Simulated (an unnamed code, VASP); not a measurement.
How long does HSE06 take for B?

The system is a crystal of composition B. A relaxation of cell and atoms at the HSE06 level (2 atoms, 8×5×4 k mesh) needed 2.6 min in the unnamed code, on one NVIDIA H100 GPU and 2 threads of an AMD EPYC 7R13 (Zen 3). Every run below took under ten minutes.

Starting cell: 2 atoms, space group Pmmn, edges of 1.625, 2.866 and 3.914 Å, angles of 90°, 9.11 Å³ per atom. Relaxations of cell and atoms, run with the unnamed code. Settings: no spin polarisation.

Method     Basis        k mesh  Relaxed volume (Å³/atom)  Gap (eV)  Wall time  Hardware                                            Notes
RPBE-D4    PAW, 420 eV  16×9×7  7.83                      none      14 s       2 threads, Arm Neoverse V2
r²SCAN-D4  PAW, 500 eV  16×9×7  8.71                      none      17 s       2 threads, Arm Neoverse V1                          also fields on a grid
HF         PAW, 420 eV  8×5×4   10.54                     none      3.6 min    1 × NVIDIA H100 + 2 threads, AMD EPYC 7R13 (Zen 3)
HSE06      PAW, 420 eV  8×5×4   13.59                     none      2.6 min    1 × NVIDIA H100 + 2 threads, AMD EPYC 7R13 (Zen 3)
PBE0       PAW, 420 eV  8×5×4   13.45                     none      6.1 min    1 × NVIDIA H100 + 2 threads, AMD EPYC 7R13 (Zen 3)  also fields on a grid
PBEsol0    PAW, 420 eV  8×5×4   8.85                      none      44 s       1 × NVIDIA H100 + 2 threads, AMD EPYC 7R13 (Zen 3)

No ratio to RPBE-D4 is drawn for the higher levels, since the runs differ in hardware and settings.

Another cell: 1 atom, space group Pm-3m, edges of 1.887 Å, angles of 90°, 6.72 Å³ per atom. Single points, computed with VASP 6.6.1. Settings: plane waves to 520 eV with PAW (B); no spin polarisation.

Method  k mesh    Gap (eV)  Pressure (GPa)  Hardware                                                Notes
PBE     8×8×8     none      1.5             1 MPI rank, Intel Xeon 6975P-C (Granite Rapids)
r²SCAN  14×14×14  none      0.5             1 MPI rank, Intel Xeon Platinum 8559C (Emerald Rapids)  also bands on a path
HF      7×7×7     none      6.5             1 MPI rank, Intel Xeon Platinum 8259CL (Cascade Lake)
HSE06   7×7×7     none      −4.5            1 MPI rank, Intel Xeon Platinum 8259CL (Cascade Lake)

Each step of the HSE06 (VASP) run was launched with:
    mpirun -np 1 vasp_std > vasp.out

Each time is the wall time of a single run on a shared host, where other jobs can slow it. Other jobs may have used the GPU too. The times of the unnamed code are those of a development build of December 2026. The 7×7×7 and 8×5×4 meshes are coarse, and a denser one would cost more. Results belong to these settings; their convergence is not shown here.
